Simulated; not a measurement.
# How long does CCSD(T) take for AlBSiH3?

AlBSiH3 has 6 atoms, and is taken here with a charge of −1 and with spin multiplicity 1. A run at the CCSD(T)/def2-SVPD level (92 basis functions) finished in 4.5 s, on 1 thread of an Intel Xeon Platinum 8259CL (Cascade Lake).

Neighbour distances include: Al–Si 2.29 Å, B–Si 1.98 Å, Al–B 2.12 Å, Al–H 1.62 to 1.86 Å. Single points, computed with an electronic-structure code. Each one ran with 1 thread of an Intel Xeon Platinum 8259CL (Cascade Lake).
- PBE0 (def2-TZVPD, 150 functions; also forces): 5.4 s; energy −558.31124 hartree, HOMO–LUMO gap 4.39 eV
- MP2 (def2-TZVPPD, 184 functions; 11 frozen orbitals): 5.4 s; energy −557.57297 hartree, correlation energy −0.33038 hartree
- CCSD(T) (def2-SVPD, 92 functions; 11 frozen orbitals): 4.5 s; energy −557.37112 hartree, correlation energy −0.33715 hartree

No ratio to PBE0/def2-TZVPD is drawn for MP2/def2-TZVPPD or CCSD(T)/def2-SVPD, since the runs differ in settings.

The CCSD(T)/def2-SVPD run was launched with `dft run input.yaml --threads 1 --pin off --max-ram 2610MiB --events-out events.jsonl --progress --plain --runs-dir runs`.

Each time is the wall time of a single run on a shared host, where other jobs can slow it. The times of the program are those of a development build of December 2026. Unless noted, its times include a search for a lower state from other starts. Results belong to these settings; their convergence is not shown here.
